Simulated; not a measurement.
# K2Na2 at 11 levels of theory: results, times and hardware

K2Na2 has 4 atoms, and is taken here as neutral and with spin multiplicity 5, which need not be its ground state. A run at the CCSD(T)/def2-TZVPP level (130 basis functions) finished in 58 s, on 4 threads of an Arm Neoverse V2, building on an earlier run. Every run below took under a minute.

Neighbour distances: K–Na 4.40 Å. No bond of normal length joins Na, KNa and K, which come within 4.36 Å. Single points, computed with an electronic-structure code. Settings: unrestricted; no search from other starts. Each one ran with 4 threads of an Arm Neoverse V2.

| Method | Basis | Energy (hartree) | Correlation energy (hartree) | Wall time | Notes |
| --- | --- | --- | --- | --- | --- |
| BLYP | def2-TZVP (130 functions) | −1524.36805 | – | 2.7 s | started from an earlier run |
| PBE | def2-TZVP (130 functions) | −1523.71151 | – | 2.5 s | started from an earlier run |
| r²SCAN | def2-TZVP (130 functions) | −1524.24277 | – | 7.0 s | started from an earlier run |
| HF | STO-3G (44 functions) | −1505.50598 | – | 0.15 s |  |
| BHLYP | def2-TZVP (130 functions) | −1524.37140 | – | 4.3 s | started from an earlier run |
| PBE0 | def2-TZVP (130 functions) | −1523.83559 | – | 4.2 s | started from an earlier run |
| r²SCANh | def2-TZVP (130 functions) | −1524.23840 | – | 6.0 s | started from an earlier run |
| B2PLYP | def2-TZVP (130 functions) | −1523.93356 | – | 6.5 s | 12 frozen orbitals; started from an earlier run |
| MP2 | def2-TZVP (130 functions) | −1522.65813 | −0.65424 | 1.9 s | 12 frozen orbitals; started from an earlier run |
| RPA@PBE | def2-TZVP (130 functions) | −1523.02261 | −1.03576 | 3.4 s | 12 frozen orbitals; started from an earlier run |
| CCSD(T) | def2-TZVPP (130 functions) | −1522.70496 | −0.70107 | 58 s | 12 frozen orbitals; started from an earlier run |

No ratio to PBE/def2-TZVP is drawn for the higher levels, because of different settings or a start from an earlier run.

The CCSD(T)/def2-TZVPP run was launched with `dft run in.yaml --threads 4 --pin off --events-out ev --progress --plain --max-ram 3916MiB`.

Each time is the wall time of a single run on a shared host, where other jobs can slow it. The program was a development build of December 2026, and later builds may differ in speed. The results hold for the settings shown, and need not be converged.
